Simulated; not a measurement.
# CH3AlClFSi: results and run times by method

CH3AlClFSi (SMILES [F][Al]1[CH2][SiH]1Cl) has 8 atoms, and is taken here as neutral and with spin multiplicity 1. A run at the CCSD(T)/def2-TZVPP level (230 basis functions) needed 43 s, on 2 threads of an AMD EPYC 9R45 (Zen 5).

Neighbour distances include: Si–Cl 2.06 Å, Al–Si 2.31 Å, Al–F 1.64 Å, Si–C 1.90 Å. Single points, run with an electronic-structure code. Hardware for each run: 2 threads of an AMD EPYC 9R45 (Zen 5).

| Method | Basis | Energy (hartree) | Correlation energy (hartree) | HOMO–LUMO gap (eV) | Dipole (D) | Wall time | Notes |
| --- | --- | --- | --- | --- | --- | --- | --- |
| LDA | def2-TZVPP (230 functions) | −1127.35595 | – | 2.98 | – | 0.85 s |  |
| BLYP-D4 | def2-TZVPP (230 functions) | −1132.03762 | – | 3.09 | – | 1.2 s |  |
| B97M-V | def2-TZVPP (230 functions) | −1131.76870 | – | 3.43 | – | 4.8 s |  |
| r²SCAN-D4 | def2-TZVPP (230 functions) | −1131.90797 | – | 3.49 | 1.23 | 2.8 s | also forces |
| BHLYP-D4 | def2-TZVPP (230 functions) | −1131.99975 | – | 6.65 | – | 2.0 s |  |
| HSE06-D4 | def2-TZVPP (230 functions) | −1131.50134 | – | 4.11 | – | 2.1 s |  |
| PBE0-D4 | def2-TZVPP (230 functions) | −1131.52815 | – | 4.87 | – | 1.9 s |  |
| B2PLYP | def2-TZVPP (230 functions) | −1131.59657 | – | – | – | 3.3 s | 17 frozen orbitals |
| MP2 | def2-QZVPP (414 functions) | −1130.47361 | −0.86712 | – | – | 12 s | 17 frozen orbitals |
| RPA@PBE | def2-TZVPP (230 functions) | −1130.80965 | −1.30337 | – | – | 2.5 s | 17 frozen orbitals |
| CCSD(T) | def2-TZVPP (230 functions) | −1130.44254 | −0.87111 | – | – | 43 s | 17 frozen orbitals |

At the same numerical settings on the same kind of machine, B2PLYP/def2-TZVPP took about 2.6 times as long as BLYP-D4/def2-TZVPP, RPA@PBE/def2-TZVPP about 2.0 times and CCSD(T)/def2-TZVPP about 34 times. No ratio to BLYP-D4/def2-TZVPP is drawn for r²SCAN-D4/def2-TZVPP or MP2/def2-QZVPP, since the runs differ in settings.

The CCSD(T)/def2-TZVPP run was launched with `dft run in.yaml --threads 2 --pin off --events-out ev --progress --plain --max-ram 4352MiB`.

Times are wall-clock times, each measured once on a shared host, where other jobs can slow it. The times of the program are those of a development build of December 2026. Unless noted, its times include a search for a lower state from other starts. Results belong to these settings; their convergence is not shown here.
